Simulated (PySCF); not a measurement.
# What PW91 and PBE0 cost for C6H11O

C6H11O (SMILES CCCC1([O-])CC1) has 18 atoms, and is taken here with a charge of −1 and with spin multiplicity 1. A TDDFT calculation at the PBE0/def2-SVPD level (231 basis functions) finished in 31 s in PySCF, on 1 thread of an Intel Xeon Platinum 8488C (Sapphire Rapids). Every run below took under a minute.

Neighbour distances: C–O 1.29 Å, C–C 1.52 to 1.56 Å, C–H 1.08 to 1.09 Å. TDDFT calculations with polarisability, computed with PySCF 2.14.0 (with in-house routines). Settings: density fitting.
- PW91 (6-31G, 85 functions; 6 singlets and 2 triplets; Tamm–Dancoff): 14 s on 1 thread of an Arm Neoverse V2; lowest singlet excitation 3.23 eV, HOMO–LUMO gap 3.21 eV
- PBE0 (def2-SVPD, 231 functions; 6 singlets and 2 triplets): 31 s on 1 thread of an Intel Xeon Platinum 8488C (Sapphire Rapids); lowest singlet excitation 2.99 eV, HOMO–LUMO gap 3.72 eV

No cost ratio is given, since the runs differ in hardware and settings.

Times are wall-clock times, each measured once on a shared host, where other jobs can slow it. Results belong to these settings; their convergence is not shown here.
